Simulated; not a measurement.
The cost of calculations on C3H4ClFSi

C3H4ClFSi (SMILES C#C[Si](C)(F)Cl) has 10 atoms, and is taken here as neutral and with spin multiplicity 1. A run at the CCSD(T)/def2-TZVPP level (264 basis functions) needed 3.5 min, on 4 threads of an Arm Neoverse V1. Every run below took under five minutes.

Neighbour distances include: Si–Cl 2.04 Å, Si–F 1.59 Å, Si–C 1.81 to 1.84 Å, C–C 1.21 Å. Single points, run with an electronic-structure code. Each run used 4 threads of an Arm Neoverse V1.

Method     Basis                       Energy (hartree)  Correlation energy (hartree)  HOMO–LUMO gap (eV)  Dipole (D)  Wall time  Notes
LDA        def2-TZVPP (264 functions)  −962.08669        –                             5.84                –           2.0 s
BLYP-D4    def2-TZVPP (264 functions)  −966.41582        –                             5.90                –           2.6 s
B97M-V     def2-TZVPP (264 functions)  −966.23887        –                             6.47                –           11 s
r²SCAN-D4  def2-TZVPP (264 functions)  −966.29536        –                             6.42                2.32        6.0 s      also forces
HSE06-D4   def2-TZVPP (264 functions)  −965.92594        –                             7.33                –           4.1 s
PBE0-D4    def2-TZVPP (264 functions)  −965.95145        –                             8.12                –           3.6 s
ωB97X-V    def2-TZVPP (264 functions)  −966.27680        –                             12.73               –           9.0 s
B2PLYP     def2-TZVPP (264 functions)  −966.05870        –                             –                   –           6.5 s      14 frozen orbitals
MP2        def2-QZVPP (488 functions)  −965.15362        −1.10782                      –                   –           25 s       14 frozen orbitals
RPA@PBE    def2-TZVPP (264 functions)  −965.58525        −1.63676                      –                   –           5.5 s      14 frozen orbitals
CCSD(T)    def2-TZVPP (264 functions)  −965.12263        −1.10842                      –                   –           3.5 min    14 frozen orbitals

On like hardware and at like settings, B2PLYP/def2-TZVPP took about 3.3 times as long as LDA/def2-TZVPP, RPA@PBE/def2-TZVPP about 2.8 times and CCSD(T)/def2-TZVPP about 110 times. No ratio to LDA/def2-TZVPP is drawn for r²SCAN-D4/def2-TZVPP or MP2/def2-QZVPP, since the runs differ in settings.

The CCSD(T)/def2-TZVPP run was launched with:
    dft run in.yaml --threads 4 --pin off --events-out ev --progress --plain --max-ram 10444MiB

Times are wall-clock times, each measured once on a shared host, where other jobs can slow it. The program was a development build of December 2026, and later builds may differ in speed. Unless noted, its times include a search for a lower state from other starts. The results hold for the settings shown, and need not be converged.
